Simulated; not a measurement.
# What PBE and RPA@PBE cost for Ga9Sb10H26

Ga9Sb10H26 has 45 atoms, and is taken here with a charge of +1 and with spin multiplicity 1. A run at the RPA@PBE/def2-TZVP level (1088 basis functions) took 22 s, on one NVIDIA H100 GPU and 11 threads of an AMD EPYC 7R13 (Zen 3), building on an earlier run.

Neighbour distances: Ga–Sb 2.63 to 2.75 Å, Sb–H 1.70 Å, Ga–H 1.55 to 1.58 Å. Single points, run with an electronic-structure code. Settings: def2-TZVP (1088 functions); no search from other starts; core potential; started from an earlier run. Hardware for each run: one NVIDIA H100 GPU and 11 threads of an AMD EPYC 7R13 (Zen 3).
- PBE-D4 (density fitting): 5.5 s; energy −19739.43687 hartree, HOMO–LUMO gap 3.04 eV
- r²SCAN-D4 (density fitting; also forces): 8.0 s; energy −19742.93072 hartree, HOMO–LUMO gap 3.38 eV
- B3LYP-D4 (density fitting): 8.5 s; energy −19743.48066 hartree, HOMO–LUMO gap 4.20 eV
- PBE0-D4 (density fitting; also forces): 13 s; energy −19739.94332 hartree, HOMO–LUMO gap 4.55 eV
- MP2 (121 frozen orbitals): 19 s; energy −19722.75871 hartree, correlation energy −5.66789 hartree
- RPA@PBE (121 frozen orbitals): 22 s; energy −19724.82686 hartree, correlation energy −8.20517 hartree

No ratio to PBE-D4 is drawn for the higher levels, because of different settings or a start from an earlier run.

The RPA@PBE run was launched with `dft run in.yaml --threads 11 --pin off --events-out ev --progress --plain --max-ram 110592MiB --backend cuda --devices 0, --max-vram 75GiB`.

Times are wall-clock times, each measured once on a host shared with other jobs, which makes it rough. The program was a development build of December 2026, and later builds may differ in speed. Results belong to these settings; their convergence is not shown here.
